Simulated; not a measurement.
# C3H6FIn: results and run times by method

C3H6FIn has 11 atoms, and is taken here as neutral and with spin multiplicity 1. A run at the r²SCAN-D4/def2-SVP level (112 basis functions) took 6.6 s, on 2 threads of an AMD EPYC (Zen 3).

Neighbour distances include: In–F 2.45 Å, In–C 2.37 Å, C–F 1.53 Å, C–C 1.52 to 1.53 Å. Single points, computed with an electronic-structure code. Each one ran with 2 threads of an AMD EPYC (Zen 3).

| Method | Basis | Energy (hartree) | Wall time | Notes |
| --- | --- | --- | --- | --- |
| r²SCAN-D4 | def2-SVP (112 functions) | −407.66977 | 6.6 s | no search from other starts; core potential |
| HF | STO-3G (53 functions) | −5896.55973 | 2.6 s |  |

No cost ratio is given, since the runs differ in settings.

The r²SCAN-D4/def2-SVP run was launched with `dft run input.yaml --threads 2 --pin off --max-ram 4350MiB --events-out events.jsonl --progress --plain --runs-dir runs`.

Each time is the wall time of a single run on a host shared with other jobs, which makes it rough. The program was a development build of December 2026, and later builds may differ in speed. Unless noted, its times include a search for a lower state from other starts. The results hold for the settings shown, and need not be converged.
